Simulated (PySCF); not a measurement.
# How long does PBE0 take for C4H9O?

C4H9O (SMILES CC[CH-]CO) has 14 atoms, and is taken here with a charge of −1 and with spin multiplicity 1. A run at the PBE0-D3(BJ)/ma-def2-TZVP level (229 basis functions) finished in 18 s in PySCF, on 1 thread of an Arm Neoverse N1. Every run below took under a minute.

Neighbour distances: C–O 1.46 Å, C–C 1.48 to 1.53 Å, O–H 0.97 Å, C–H 1.10 to 1.13 Å. Single points, computed with PySCF 2.14.0 (with in-house routines). Settings: ma-def2-TZVP (229 functions); density fitting. Each run used 1 thread of an Arm Neoverse N1.

| Method | Energy (hartree) | HOMO–LUMO gap (eV) | Wall time |
| --- | --- | --- | --- |
| PBE-D3(BJ) | −232.82022 | 1.47 | 40 s |
| LC-ωPBE | −232.96081 | 5.89 | 43 s |
| PBE0-D3(BJ) | −232.83719 | 2.63 | 18 s |

On like hardware and at like settings, PBE0-D3(BJ) took about 0.46 times as long as PBE-D3(BJ). A ratio under one can come from fewer iterations or a quieter host. The highest filled level lies above zero in at least one run, where the extra charge is then held only by the finite basis.

Times are wall-clock times, each measured once on a shared host, where other jobs can slow it. The results hold for the settings shown, and need not be converged.
